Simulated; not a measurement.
# The cost of calculations on CHOS2

CHOS2 has 5 atoms, and is taken here with a charge of +1 and with spin multiplicity 1. A run at the CCSD(T)/def2-TZVPP level (160 basis functions) needed 36 s, on 2 threads of an Arm Neoverse V1. Every run below took under a minute.

Neighbour distances: S–S 2.05 Å, S–O 1.43 Å, C–S 1.63 to 2.13 Å, S–H 1.36 Å. Single points, computed with an electronic-structure code. Settings: def2-TZVPP (160 functions). Each run used 2 threads of an Arm Neoverse V1.
- PBE-D4: 1.7 s; energy −909.42985 hartree
- r²SCAN-D4: 4.5 s; energy −909.76257 hartree
- B3LYP-D4: 2.6 s; energy −909.89453 hartree
- PBE0-D4: 2.5 s; energy −909.46100 hartree, HOMO–LUMO gap 4.93 eV
- ωB97M-V: 9.0 s; energy −909.77889 hartree
- CCSD(T) (12 frozen orbitals): 36 s; energy −908.70509 hartree, correlation energy −0.81902 hartree

With matching settings and hardware, r²SCAN-D4 took about 2.7 times as long as PBE-D4, ωB97M-V about 5.3 times and CCSD(T) about 21 times.

The CCSD(T) run was launched with `dft run in.yaml --threads 2 --pin off --events-out ev --progress --plain --max-ram 4352MiB`.

Each time is the wall time of a single run on a host shared with other jobs, which makes it rough. The program was a development build of December 2026, and later builds may differ in speed. Unless noted, its times include a search for a lower state from other starts. The results hold for the settings shown, and need not be converged.
